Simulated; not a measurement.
# How long does CCSD(T) take for Si2H5O?

Si2H5O (SMILES [OH+]1[SiH2][SiH2]1) has 8 atoms, and is taken here with a charge of +1 and with spin multiplicity 1. A run at the CCSD(T)/def2-TZVP level (135 basis functions) took 18 s, on 1 thread of an Arm Neoverse V2.

Neighbour distances: Si–Si 2.31 Å, Si–O 1.81 to 1.83 Å, Si–H 1.46 Å, O–H 0.97 Å. Single points, computed with an electronic-structure code. Each run used 1 thread of an Arm Neoverse V2.
- r²SCAN-D4 (def2-SVP, 75 functions; no search from other starts): 2.0 s; energy −656.60366 hartree, HOMO–LUMO gap 5.57 eV
- HF (STO-3G, 28 functions): 0.18 s; energy −647.79020 hartree

No ratio is drawn from the two times, since the runs differ in settings.

Another geometry was used too. Neighbour distances: Si–Si 2.30 Å, Si–O 1.84 Å, Si–H 1.49 Å, O–H 0.98 Å. Single point, computed with an electronic-structure code. Settings: def2-TZVP (135 functions). CCSD(T) (11 frozen orbitals) took 18 s on 1 thread of an Arm Neoverse V2. Result: energy −655.95773 hartree, correlation energy −0.50745 hartree.

The CCSD(T)/def2-TZVP run was launched with `dft run input.yaml --threads 1 --pin off --max-ram 2610MiB --events-out events.jsonl --progress --plain --runs-dir runs`.

Each time is the wall time of a single run on a shared host, where other jobs can slow it. The times of the program are those of a development build of December 2026. Unless noted, its times include a search for a lower state from other starts. Results belong to these settings; their convergence is not shown here.
